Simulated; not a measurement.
# Timings for C4H7FO3: HF and r²SCAN

C4H7FO3 (SMILES COC1OCC(F)O1) has 15 atoms, and is taken here as neutral and with spin multiplicity 1. A run at the r²SCAN-D4/def2-SVP level (147 basis functions) finished in 1.8 s, on 4 threads of an Arm Neoverse V1. Every run below took under ten seconds.

Neighbour distances: C–F 1.38 Å, C–O 1.38 to 1.41 Å, C–C 1.54 Å, C–H 1.09 to 1.10 Å. Single points, computed with an electronic-structure code. Each run used 4 threads of an Arm Neoverse V1.
- r²SCAN-D4 (def2-SVP, 147 functions; no search from other starts): 1.8 s; energy −481.52319 hartree
- HF (STO-3G, 47 functions): 0.20 s; energy −473.29217 hartree

No cost ratio is given, since the runs differ in settings.

The r²SCAN-D4/def2-SVP run was launched with `dft run input.yaml --threads 4 --pin off --max-ram 7830MiB --events-out events.jsonl --progress --plain --runs-dir runs`.

Times are wall-clock times, each measured once on a shared host, where other jobs can slow it. The times of the program are those of a development build of December 2026. Unless noted, its times include a search for a lower state from other starts. Results belong to these settings; their convergence is not shown here.
